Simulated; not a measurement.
# AlSiH4OCl3 at 2 levels of theory: results, times and hardware

AlSiH4OCl3 has 10 atoms, and is taken here as neutral and with spin multiplicity 1. A geometry optimisation at the B3LYP-D4/def2-SVP level (124 basis functions) needed 62 s, on 4 threads of an Arm Neoverse V2. Every run below took under five minutes.

Neighbour distances at the start include: Al–Cl 2.08 Å, Si–O 1.67 Å, Al–O 1.75 Å, Cl–H 1.34 Å. No bond of normal length joins AlSiH3OCl2 and HCl, which come within 2.21 Å. Geometry optimisation, computed with an electronic-structure code. Settings: def2-SVP (124 functions). B3LYP-D4 took 62 s on 4 threads of an Arm Neoverse V2. Result: energy −1989.87659 hartree, dipole 5.96 D.

Neighbour distances at the start include: Al–Cl 2.11 to 2.12 Å, Si–O 1.71 Å, Al–O 1.76 Å, Cl–H 1.34 Å. No bond of normal length joins AlSiH3OCl2 and HCl, which come within 2.21 Å. Geometry optimisation, computed with an electronic-structure code. Settings: cc-pVDZ (124 functions). PBE-D4 took 31 s on 4 threads of an Intel Xeon at 2.6 GHz (Ice Lake). Result: energy −1989.49682 hartree, dipole 5.97 D.

The B3LYP-D4/def2-SVP run was launched with `dft run input.yaml --threads 4 --pin off --max-ram 5120MiB --backend cpu --events-out ev --progress --plain --runs-dir out`.

Times are wall-clock times, each measured once on a host shared with other jobs, which makes it rough. The program was a development build of December 2026, and later builds may differ in speed. Unless noted, its times include a search for a lower state from other starts. Results belong to these settings; their convergence is not shown here.
